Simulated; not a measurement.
# The cost of calculations on CH4F2Si2

CH4F2Si2 has 9 atoms, and is taken here as neutral and with spin multiplicity 1. A run at the CCSD(T)/def2-TZVPP level (233 basis functions) needed 16 s, on 8 threads of an AMD EPYC 9R45 (Zen 5).

Neighbour distances include: Si–Si 2.23 Å, Si–F 1.59 Å, Si–C 1.84 to 1.95 Å, Si–H 1.48 Å. The geometry need not be a minimum. Single points, run with an electronic-structure code. Hardware for each run: 8 threads of an AMD EPYC 9R45 (Zen 5).

| Method | Basis | Energy (hartree) | Correlation energy (hartree) | HOMO–LUMO gap (eV) | Wall time | Notes |
| --- | --- | --- | --- | --- | --- | --- |
| BLYP-D4 | def2-TZVPP (233 functions) | −819.37337 | – | – | 0.45 s |  |
| PBE-D4 | def2-TZVPP (233 functions) | −818.86409 | – | – | 0.45 s |  |
| B97M-V | def2-TZVPP (233 functions) | −819.18664 | – | – | 1.4 s |  |
| r²SCAN-D4 | def2-TZVPP (233 functions) | −819.24753 | – | – | 0.80 s |  |
| B3LYP-D4 | def2-TZVPP (233 functions) | −819.45483 | – | – | 0.55 s |  |
| PBE0-D4 | def2-TZVPP (233 functions) | −818.92452 | – | 6.51 | 0.60 s |  |
| ωB97M-V | def2-TZVPP (233 functions) | −819.29134 | – | – | 1.3 s |  |
| B2PLYP | def2-TZVPP (233 functions) | −819.01895 | – | – | 1.1 s | 13 frozen orbitals |
| MP2 | def2-QZVPP (431 functions) | −818.16429 | −0.97784 | – | 3.1 s | 13 frozen orbitals |
| RPA@PBE | def2-TZVPP (233 functions) | −818.53438 | −1.44634 | – | 1.0 s | 13 frozen orbitals |
| CCSD(T) | def2-TZVPP (233 functions) | −818.12241 | −0.96552 | – | 16 s | 13 frozen orbitals |

With matching settings and hardware, B2PLYP/def2-TZVPP took about 0.78 times as long as B97M-V/def2-TZVPP, RPA@PBE/def2-TZVPP about 0.74 times and CCSD(T)/def2-TZVPP about 11 times. A ratio under one can come from fewer iterations or a quieter host. No ratio to B97M-V/def2-TZVPP is drawn for B3LYP-D4/def2-TZVPP, PBE0-D4/def2-TZVPP or MP2/def2-QZVPP, because of different settings or a very short run.

The CCSD(T)/def2-TZVPP run was launched with `dft run in.yaml --threads 8 --pin off --events-out ev --progress --plain --max-ram 19148MiB`.

Times are wall-clock times, each measured once on a host shared with other jobs, which makes it rough. The program was a development build of December 2026, and later builds may differ in speed. Unless noted, its times include a search for a lower state from other starts. Results belong to these settings; their convergence is not shown here.
